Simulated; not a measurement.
# What r²SCAN and PBE0-DH cost for C2HF5O

C2HF5O (SMILES FC(F)OC(F)(F)F) has 9 atoms, and is taken here as neutral and with spin multiplicity 3, which need not be its ground state. A run at the PBE0-DH/cc-pVTZ-DK level (254 basis functions) needed 47 s, on 4 threads of an Arm Neoverse V2. Every run below took under a minute.

Neighbour distances: C–F 1.31 to 1.34 Å, C–O 1.35 to 1.39 Å, C–H 1.09 Å. Single point, computed with an electronic-structure code. Settings: cc-pVTZ-DK (254 functions); unrestricted; scalar-relativistic. PBE0-DH (8 frozen orbitals) took 47 s on 4 threads of an Arm Neoverse V2. Result: energy −650.99342 hartree.

Another geometry was used too. Neighbour distances: C–F 1.31 to 1.34 Å, C–O 1.34 to 1.39 Å, C–H 1.10 Å. Single point, computed with an electronic-structure code. Settings: def2-SVP (117 functions); unrestricted; no search from other starts. r²SCAN-D4 took 7.8 s on 2 threads of an AMD EPYC 7R43 (Zen 3). Result: energy −650.10095 hartree.

The PBE0-DH/cc-pVTZ-DK run was launched with `dft run in.yaml --threads 4 --pin off --events-out ev --progress --plain --max-ram 11315MiB`.

Each time is the wall time of a single run on a shared host, where other jobs can slow it. The program was a development build of December 2026, and later builds may differ in speed. Unless noted, its times include a search for a lower state from other starts. The results hold for the settings shown, and need not be converged.
